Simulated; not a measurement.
# How long does CCSD(T) take for GeSiSb?

GeSiSb (SMILES [Si]1[Ge][Sb]1) has 3 atoms, and is taken here as neutral and with spin multiplicity 2. A run at the CCSD(T)/def2-SVP level (76 basis functions) finished in 18 s, on 1 thread of an Intel Xeon 6975P-C (Granite Rapids).

Neighbour distances: Ge–Sb 2.69 Å, Si–Sb 2.42 Å, Ge–Si 2.41 Å. Single points, computed with an electronic-structure code. Settings: unrestricted; core potential. Hardware for each run: 1 thread of an Intel Xeon 6975P-C (Granite Rapids).
- PBE0 (def2-TZVPD, 153 functions; also forces): 16 s; energy −2606.36843 hartree, dipole 0.22 D
- MP2 (def2-TZVPP, 140 functions; 18 frozen orbitals): 40 s; energy −2604.19903 hartree, correlation energy −0.65325 hartree
- CCSD(T) (def2-SVP, 76 functions; 18 frozen orbitals): 18 s; energy −2603.60224 hartree, correlation energy −0.42872 hartree

No ratio to PBE0/def2-TZVPD is drawn for MP2/def2-TZVPP or CCSD(T)/def2-SVP, since the runs differ in settings. ⟨S²⟩ of the unrestricted determinant reaches 1.00, against 0.75 for a pure spin state.

Another geometry was used too. Neighbour distances: Ge–Sb 2.49 Å, Si–Sb 2.74 Å, Ge–Si 2.36 Å. Single point, computed with an electronic-structure code. Settings: def2-SVP (76 functions); unrestricted; no search from other starts; core potential. r²SCAN-D4 took 3.3 s on 1 thread of an Intel Xeon 6975P-C (Granite Rapids). Result: energy −2606.43120 hartree.

The CCSD(T)/def2-SVP run was launched with `dft run input.yaml --threads 1 --pin off --max-ram 2610MiB --events-out events.jsonl --progress --plain --runs-dir runs`.

Each time is the wall time of a single run on a host shared with other jobs, which makes it rough. The program was a development build of December 2026, and later builds may differ in speed. Unless noted, its times include a search for a lower state from other starts. The results hold for the settings shown, and need not be converged.
